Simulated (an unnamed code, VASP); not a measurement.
# How long does r²SCAN take for TlAsF4?

The system is a periodic cell of composition TlAsF4. A relaxation of cell and atoms at the r²SCAN+rVV10 level (6 atoms, 6×6×6 k mesh) needed 1.7 h in VASP, with 1 MPI rank on an AMD EPYC (Zen 5).

Starting cell: 6 atoms, edges of 5.199 Å, angles of 115.1°, 107.1° and 106.4°, 17.90 Å³ per atom. Relaxation of cell and atoms, computed with VASP 6.6.1. Settings: plane waves to 660 eV with PAW (As, F, Tl_d); a 6×6×6 k mesh; no spin polarisation. r²SCAN+rVV10 took 1.7 h with 1 MPI rank on an AMD EPYC (Zen 5). Result: relaxed volume 17.08 Å³/atom, no gap.

The time of r²SCAN+rVV10 includes a first relaxation with PBE, which took 22 min.

Starting cell: 6 atoms, space group I222, edges of 5.349 Å, angles of 128.6°, 122.7° and 80.5°, 16.17 Å³ per atom. Relaxation of cell and atoms, computed with the unnamed code. Settings: plane waves to 420 eV with PAW; a 6×6×6 k mesh; no spin polarisation. PBEsol result: relaxed volume 17.90 Å³/atom, gap 0.08 eV.

Each step of the r²SCAN+rVV10 run was launched with `mpirun -np 1 vasp_std > vasp.out`.

Times are wall-clock times, each measured once on a shared host, where other jobs can slow it. Gaps are read on the k mesh, which can miss the band edges. Results belong to these settings; their convergence is not shown here.
